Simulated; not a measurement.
# GeH4O2ClF at 2 levels of theory: results, times and hardware

GeH4O2ClF has 9 atoms, and is taken here as neutral and with spin multiplicity 1. A geometry optimisation at the B3LYP-D4/def2-SVP level (112 basis functions) needed 58 s, on 4 threads of an Arm Neoverse V1. Every run below took under a minute.

Neighbour distances at the start include: Ge–Cl 2.14 Å, Ge–F 1.74 Å, Ge–O 1.76 Å, Ge–H 1.54 Å. No bond of normal length joins GeH2OClF and H2O, which come within 1.87 Å. Geometry optimisation, run with an electronic-structure code. Settings: def2-SVP (112 functions). B3LYP-D4 took 58 s on 4 threads of an Arm Neoverse V1. Result: energy −2789.46793 hartree, dipole 1.49 D.

Neighbour distances at the start include: Ge–Cl 2.22 Å, Ge–F 1.74 Å, Ge–O 1.79 Å, Ge–H 1.54 Å. No bond of normal length joins GeH2OClF and H2O, which come within 2.57 Å. Geometry optimisation, run with an electronic-structure code. Settings: def2-SVP (112 functions). BLYP took 30 s on 4 threads of an Arm Neoverse V1. Result: energy −2789.40816 hartree, dipole 1.04 D.

The B3LYP-D4 run was launched with `dft run input.yaml --threads 4 --pin off --max-ram 5120MiB --backend cpu --events-out ev --progress --plain --runs-dir out`.

Each time is the wall time of a single run on a host shared with other jobs, which makes it rough. The program was a development build of December 2026, and later builds may differ in speed. Unless noted, its times include a search for a lower state from other starts. The results hold for the settings shown, and need not be converged.
